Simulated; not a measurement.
# What PBE and r²SCANh cost for WH5OCl

WH5OCl has 8 atoms, and is taken here as neutral and with spin multiplicity 1. A geometry optimisation at the r²SCANh-D4/def2-SVP level (89 basis functions) took 69 s, on 2 threads of an Intel Xeon Platinum 8175M (Skylake). Every run below took under five minutes.

Neighbour distances at the start: W–Cl 2.39 Å, W–O 1.94 Å, W–H 1.72 Å, O–H 1.01 Å. Geometry optimisations, computed with an electronic-structure code. Settings: def2-SVP (89 functions); core potential.

| Method | Energy (hartree) | Dipole (D) | Wall time | Hardware |
| --- | --- | --- | --- | --- |
| PBE-D4 | −605.08741 | 3.29 | 16 s | 1 thread, AMD EPYC 9R45 (Zen 5) |
| r²SCAN-D4 | −605.28132 | 3.32 | 44 s | 2 threads, Intel Xeon Platinum 8259CL (Cascade Lake) |
| r²SCANh-D4 | −605.24587 | 3.29 | 69 s | 2 threads, Intel Xeon Platinum 8175M (Skylake) |

No ratio to PBE-D4 is drawn for r²SCAN-D4 or r²SCANh-D4, since the runs differ in hardware.

The r²SCANh-D4 run was launched with `dft run input.yaml --threads 2 --pin off --max-ram 3072MiB --backend cpu --events-out ev --progress --plain --runs-dir out`.

Each time is the wall time of a single run on a host shared with other jobs, which makes it rough. The program was a development build of December 2026, and later builds may differ in speed. Unless noted, its times include a search for a lower state from other starts. Results belong to these settings; their convergence is not shown here.
